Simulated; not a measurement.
# What PBE and r²SCAN cost for Cu4In

The system is a crystal of composition Cu4In. A run at the r²SCAN level (5 atoms, 14×14×14 k mesh) finished in 1.8 min, on 1 thread of an Intel Xeon Platinum 8259CL (Cascade Lake). Every run below took under ten minutes.

Starting cell: 5 atoms, space group I4/mmm, edges of 7.999 Å, angles of 158.2°, 158.2° and 31°, 14.09 Å³ per atom. Relaxation of cell and atoms, run with an electronic-structure code. Further output: fields on a grid. Settings: plane waves to 420 eV with PAW; a 14×14×14 k mesh; no spin polarisation. PBE took 7.8 min on 1 thread of an Intel Xeon Platinum 8259CL (Cascade Lake). Result: relaxed volume 14.06 Å³/atom, no gap.

Another cell: 5 atoms, space group I4/mmm, edges of 7.784 Å, angles of 157.3°, 157.3° and 32.4°, 14.06 Å³ per atom. Single point with forces and stress, computed with an electronic-structure code. Settings: plane waves to 500 eV with PAW; a 14×14×14 k mesh; no spin polarisation. r²SCAN took 1.8 min on 1 thread of an Intel Xeon Platinum 8259CL (Cascade Lake). Result: no gap, pressure −5.1 GPa, largest force 0.071 eV/Å.

The r²SCAN run was launched with `dft run input.yaml --threads 1 --pin off --max-ram 2560MiB --backend cpu --events-out ev --progress --plain --runs-dir out`.

Times are wall-clock times, each measured once on a host shared with other jobs, which makes it rough. The program was a development build of December 2026, and later builds may differ in speed. Results belong to these settings; their convergence is not shown here.
